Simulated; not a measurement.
# Timings for C2HK: r²SCAN, CCSD(T) and more

C2HK (SMILES [C+]1=[CH][K-]1) has 4 atoms, and is taken here as neutral and with spin multiplicity 1. A run at the CCSD(T)/def2-TZVPP level (109 basis functions) needed 25 s, on 1 thread of an AMD EPYC (Zen 3). Every run below took under a minute.

Neighbour distances: K–C 2.54 to 3.13 Å, C–C 1.24 Å, C–H 1.07 Å. Single points, run with an electronic-structure code. Each one ran with 1 thread of an AMD EPYC (Zen 3).

| Method | Basis | Energy (hartree) | Correlation energy (hartree) | HOMO–LUMO gap (eV) | Dipole (D) | Wall time | Notes |
| --- | --- | --- | --- | --- | --- | --- | --- |
| PBE0 | def2-TZVPD (119 functions) | −676.41368 | – | 4.57 | 9.27 | 11 s | also forces |
| CCSD(T) | def2-TZVPP (109 functions) | −675.93436 | −0.50937 | – | – | 25 s | 7 frozen orbitals |

No ratio is drawn from the two times, since the runs differ in settings. A busy host probably lengthened the run of PBE0/def2-TZVPD.

Another geometry was used too. Neighbour distances: K–C 2.43 to 3.15 Å, C–C 1.21 Å, C–H 1.07 Å. Single point, run with an electronic-structure code. Settings: def2-SVP (57 functions); no search from other starts. r²SCAN-D4 took 3.0 s on 1 thread of an AMD EPYC (Zen 3). Result: energy −676.42863 hartree.

The CCSD(T)/def2-TZVPP run was launched with `dft run input.yaml --threads 1 --pin off --max-ram 2610MiB --events-out events.jsonl --progress --plain --runs-dir runs`.

Each time is the wall time of a single run on a host shared with other jobs, which makes it rough. The times of the program are those of a development build of December 2026. Unless noted, its times include a search for a lower state from other starts. The results hold for the settings shown, and need not be converged.
